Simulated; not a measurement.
# Timings for YSn2: PBE and r²SCAN

The system is a periodic cell of composition YSn2. A relaxation of cell and atoms at the r²SCAN level (6 atoms, 10×10×6 k mesh) needed 11 min, on 1 thread of an Arm Neoverse V2.

Starting cell: 6 atoms, edges of 4.402, 4.321 and 8.601 Å, angles of 90°, 104.8° and 90°, 26.37 Å³ per atom. Relaxations of cell and atoms, run with an electronic-structure code. Settings: a 10×10×6 k mesh; no spin polarisation.

| Method | Basis | Relaxed volume (Å³/atom) | Gap (eV) | Wall time | Hardware |
| --- | --- | --- | --- | --- | --- |
| PBE-D3(BJ) | PAW, 420 eV | 25.43 | none | 2.5 min | 4 threads, Arm Neoverse V1 |
| r²SCAN | PAW, 500 eV | 26.35 | none | 11 min | 1 thread, Arm Neoverse V2 |

No ratio is drawn from the two times, since the runs differ in hardware and settings.

The r²SCAN run was launched with `dft run input.yaml --threads 1 --pin off --max-ram 3072MiB --backend cpu --events-out ev --progress --plain --runs-dir out`.

Times are wall-clock times, each measured once on a host shared with other jobs, which makes it rough. The program was a development build of December 2026, and later builds may differ in speed. The results hold for the settings shown, and need not be converged.
